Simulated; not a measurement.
Timings for C2H8MgSn: HF and r²SCAN

C2H8MgSn (SMILES C[CH2][SnH+][MgH2-]) has 12 atoms, and is taken here as neutral and with spin multiplicity 1. A run at the r²SCAN-D4/def2-SVP level (112 basis functions) took 3.0 s, on 2 threads of an Arm Neoverse V1. Every run below took under ten seconds.

Neighbour distances include: Mg–Sn 2.82 Å, Sn–C 2.27 Å, C–C 1.52 Å, Sn–H 1.76 Å. Single points, computed with an electronic-structure code. Each run used 2 threads of an Arm Neoverse V1.

Method     Basis                     Energy (hartree)  Wall time  Notes
r²SCAN-D4  def2-SVP (112 functions)  −495.20690        3.0 s      no search from other starts; core potential
HF         STO-3G (54 functions)     −6239.79930       0.48 s

No ratio is drawn from the two times, since the runs differ in settings.

The r²SCAN-D4/def2-SVP run was launched with:
    dft run input.yaml --threads 2 --pin off --max-ram 4350MiB --events-out events.jsonl --progress --plain --runs-dir runs

Times are wall-clock times, each measured once on a host shared with other jobs, which makes it rough. The times of the program are those of a development build of December 2026. Unless noted, its times include a search for a lower state from other starts. Results belong to these settings; their convergence is not shown here.
